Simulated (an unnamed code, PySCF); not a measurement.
# How long does CCSD(T) take for C3H7BN2?

C3H7BN2 (SMILES CC#CB(N)N) has 13 atoms, and is taken here as neutral and with spin multiplicity 1. A run at the CCSD(T)/def2-SVP level (119 basis functions) needed 20 s in the unnamed code, on 2 threads of an Intel Xeon at 2.7 GHz.

Neighbour distances include: C–C 1.22 to 1.46 Å, B–N 1.42 Å, B–C 1.55 Å, N–H 1.01 Å. Single points, run with the unnamed code. Hardware for each run: 2 threads of an Intel Xeon at 2.7 GHz.

| Method | Basis | Energy (hartree) | Correlation energy (hartree) | Wall time | Notes |
| --- | --- | --- | --- | --- | --- |
| MP2 | def2-TZVPP (284 functions) | −252.41412 | −0.99488 | 11 s | 6 frozen orbitals |
| CCSD(T) | def2-SVP (119 functions) | −252.02114 | −0.88836 | 20 s | 6 frozen orbitals |

No cost ratio is given, since the runs differ in settings.

Another geometry was used too. Neighbour distances include: C–C 1.20 to 1.45 Å, B–N 1.41 Å, B–C 1.53 Å, N–H 1.00 Å. TDDFT calculation with polarisability, run with PySCF 2.14.0 (with in-house routines). Settings: def2-SVPD (176 functions); density fitting; PBE0 (6 singlets and 2 triplets). Result: lowest singlet excitation 5.89 eV, HOMO–LUMO gap 7.29 eV.

Neighbour distances include: C–C 1.20 to 1.45 Å, B–N 1.41 Å, B–C 1.53 Å, N–H 1.00 Å. Single point, run with the unnamed code. Settings: def2-SVP (119 functions); no search from other starts. r²SCAN-D4 took 2.1 s on 2 threads of an Intel Xeon at 2.7 GHz. Result: energy −252.59147 hartree.

The CCSD(T)/def2-SVP run was launched with `dft run input.yaml --threads 2 --pin off --max-ram 4350MiB --events-out events.jsonl --progress --plain --runs-dir runs`.

Times are wall-clock times, each measured once on a host shared with other jobs, which makes it rough. The unnamed code was a development build of December 2026, and later builds may differ in speed. Unless noted, its times include a search for a lower state from other starts. Results belong to these settings; their convergence is not shown here.
